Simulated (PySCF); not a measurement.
# The cost of calculations on C8H12O2

C8H12O2 (SMILES CC(=O)OC1CC2CC1C2) has 22 atoms, and is taken here as neutral and with spin multiplicity 1. An NMR calculation at the ωB97X-D/6-31G* level (164 basis functions) needed 2.2 min in PySCF, on 1 thread of an AMD EPYC. Every run below took under five minutes.

Neighbour distances: C–O 1.20 to 1.43 Å, C–C 1.51 to 1.54 Å, C–H 1.09 Å. NMR calculations, run with PySCF 2.14.0 (with in-house routines). Settings: density fitting. Hardware for each run: 1 thread of an AMD EPYC.
- BLYP (cc-pVDZ, 200 functions): 2.7 min; mean C shielding 132.8 ppm, mean H shielding 29.65 ppm, HOMO–LUMO gap 5.43 eV
- ωB97X-D (6-31G*, 164 functions; also field gradients and fields on a grid): 2.2 min; mean C shielding 141.7 ppm, mean H shielding 30.35 ppm, HOMO–LUMO gap 12.15 eV

No cost ratio is given, since the runs differ in settings.

Each time is the wall time of a single run on a host shared with other jobs, which makes it rough. Results belong to these settings; their convergence is not shown here.
